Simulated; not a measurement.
# Timings for Na3La2B3O9: PBE and r²SCAN

The system is a crystal of composition Na3La2B3O9. A run at the r²SCAN level (17 atoms, 5×4×4 k mesh) needed 96 s, on 1 thread of an Arm Neoverse V2. Every run below took under five minutes.

Cell: 17 atoms, space group Amm2, edges of 5.183, 6.778 and 6.778 Å, angles of 114.3°, 90° and 90°, 12.77 Å³ per atom. Single points with forces, stress, populations and field gradients, run with an electronic-structure code. Settings: a 5×4×4 k mesh; no spin polarisation. Each one ran with 1 thread of an Arm Neoverse V2.
- PBE (plane waves to 420 eV with PAW): 49 s; gap 3.80 eV, pressure −0.1 GPa, largest force 0.089 eV/Å
- r²SCAN (plane waves to 500 eV with PAW): 96 s; gap 4.32 eV, pressure −3.0 GPa, largest force 0.458 eV/Å

No ratio is drawn from the two times, since the runs differ in settings.

The r²SCAN run was launched with `dft run input.yaml --threads 1 --pin off --max-ram 2560MiB --backend cpu --events-out ev --progress --plain --runs-dir out`.

Each time is the wall time of a single run on a shared host, where other jobs can slow it. The times of the program are those of a development build of December 2026. Gaps are read on the k mesh, which can miss the band edges. The results hold for the settings shown, and need not be converged.
